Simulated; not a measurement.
# Timings for C2H8BNSi: PBE, CCSD(T) and more

C2H8BNSi has 13 atoms, and is taken here with a charge of +1 and with spin multiplicity 2. A run at the CCSD(T)/def2-TZVPP level (278 basis functions) finished in 23 s, on one NVIDIA H100 GPU and 2 threads of an AMD EPYC 7R13 (Zen 3). Every run below took under a minute.

Neighbour distances include: Si–N 1.77 Å, C–N 1.40 Å, B–N 1.41 Å, C–C 1.33 Å. Single points, run with an electronic-structure code. Settings: unrestricted. Each one ran with one NVIDIA H100 GPU and 2 threads of an AMD EPYC 7R13 (Zen 3).

| Method | Basis | Energy (hartree) | Correlation energy (hartree) | Wall time | Notes |
| --- | --- | --- | --- | --- | --- |
| PBE-D4 | def2-TZVPP (278 functions) | −449.49960 | – | 4.5 s |  |
| r²SCAN-D4 | def2-TZVPP (278 functions) | −449.74766 | – | 4.8 s |  |
| B3LYP-D4 | def2-TZVPP (278 functions) | −449.92294 | – | 3.8 s |  |
| PBE0-D4 | def2-TZVPP (278 functions) | −449.55232 | – | 3.7 s |  |
| ωB97M-V | def2-TZVPP (278 functions) | −449.76458 | – | 11 s |  |
| B2PLYP | def2-TZVPP (278 functions) | −449.60477 | – | 9.5 s | 9 frozen orbitals |
| MP2 | def2-QZVPP (538 functions) | −449.04004 | −0.75560 | 14 s | 9 frozen orbitals |
| CCSD(T) | def2-TZVPP (278 functions) | −449.06641 | −0.79894 | 23 s | 9 frozen orbitals |

No ratio to PBE-D4/def2-TZVPP is drawn for the higher levels, because of different settings or searches for a lower state.

The CCSD(T)/def2-TZVPP run was launched with `dft run in.yaml --threads 2 --pin off --events-out ev --progress --plain --max-ram 22528MiB --backend cuda --devices 0, --max-vram 18GiB`.

Each time is the wall time of a single run on a shared host, where other jobs can slow it. Other jobs may have used the GPU too. The times of the program are those of a development build of December 2026. Unless noted, its times include a search for a lower state from other starts. The results hold for the settings shown, and need not be converged.
